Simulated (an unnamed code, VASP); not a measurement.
# The cost of calculations on SrMnPF

The system is a crystal of composition SrMnPF. A run at the HSE06 level (8 atoms, 3×3×1 k mesh) finished in 13 min in VASP, with 1 MPI rank on an Intel Xeon Platinum 8488C (Sapphire Rapids).

Cell: 8 atoms, space group P4/nmm, edges of 4.177, 4.177 and 9.122 Å, angles of 90°, 19.90 Å³ per atom. Single points with forces, stress and populations, computed with VASP 6.6.1. Settings: a 4×4×2 k mesh; spin-polarised.
- PBE+U (plane waves to 600 eV with PAW (F, Mn_pv, P, Sr_sv); U = 3.9 eV on Mn; also fields on a grid): 4.0 min with 1 MPI rank on an Intel Xeon Platinum 8488C (Sapphire Rapids); no gap, pressure 0.2 GPa, largest force 0.090 eV/Å, net moment 9.76 μB
- r²SCAN (plane waves to 660 eV with PAW (F, Mn_pv, P, Sr_sv)): 15 min with 1 MPI rank on an Intel Xeon; no gap, pressure −3.6 GPa, largest force 0.595 eV/Å, net moment 9.33 μB

No cost ratio is given, since the runs differ in hardware and settings. The time of r²SCAN includes a first step with PBE, which took 5.1 min. A busy host probably lengthened the run of PBE+U.

The starting cell is the same as above. Relaxation of cell and atoms, computed with the unnamed code. Further output: populations. Settings: plane waves to 500 eV with PAW; a 4×4×2 k mesh; spin-polarised; r²SCAN. Result: relaxed volume 18.90 Å³/atom, no gap, net moment 9.25 μB.

Another cell: 8 atoms, space group P4/nmm, edges of 4.067, 4.067 and 9.249 Å, angles of 90°, 19.12 Å³ per atom. Single point with forces and stress, run with VASP 6.6.1. Settings: plane waves to 520 eV with PAW (F, Mn_pv, P, Sr_sv); a 3×3×1 k mesh; no spin polarisation. HSE06 took 13 min with 1 MPI rank on an Intel Xeon Platinum 8488C (Sapphire Rapids). Result: no gap, pressure −12.8 GPa, largest force 1.734 eV/Å.

The forces show that the atoms are well away from equilibrium. The time of HSE06 includes a first step with PBE, which took 20 s.

Each step of the HSE06 run was launched with `mpirun -np 1 vasp_std > vasp.out`.

Each time is the wall time of a single run on a host shared with other jobs, which makes it rough. The 3×3×1 mesh is coarse, and a denser one would cost more. Some runs may not have reached the lowest state. Results belong to these settings; their convergence is not shown here.
